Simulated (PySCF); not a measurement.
# The cost of calculations on C3H4BrN

C3H4BrN (SMILES N=CC=CBr) has 9 atoms, and is taken here as neutral and with spin multiplicity 1. A run at the CCSD(T)/ANO-RCC-VDZP level (103 basis functions) needed 86 s in PySCF, on 1 thread of an Intel Xeon Platinum 8488C (Sapphire Rapids). Every run below took under five minutes.

Neighbour distances include: C–Br 1.88 Å, C–N 1.26 Å, C–C 1.33 to 1.46 Å, N–H 1.02 Å. Single points, computed with PySCF 2.14.0. Settings: ANO-RCC-VDZP (103 functions); sfX2C.

| Method | Energy (hartree) | Correlation energy (hartree) | HOMO–LUMO gap (eV) | Wall time | Hardware | Notes |
| --- | --- | --- | --- | --- | --- | --- |
| G₀W₀@BP86 | – | – | 9.30 | 1.8 min | 1 thread, Intel Xeon 6975P-C (Granite Rapids) |  |
| CCSD(T) | −2775.69392 | −0.77693 | – | 86 s | 1 thread, Intel Xeon Platinum 8488C (Sapphire Rapids) | 13 frozen orbitals |

No cost ratio is given, since the runs differ in hardware and settings. The GW gap is that between quasiparticle levels.

The CCSD(T) run was launched with `OMP_NUM_THREADS=1 python job.py`.

Each time is the wall time of a single run on a host shared with other jobs, which makes it rough. The results hold for the settings shown, and need not be converged.
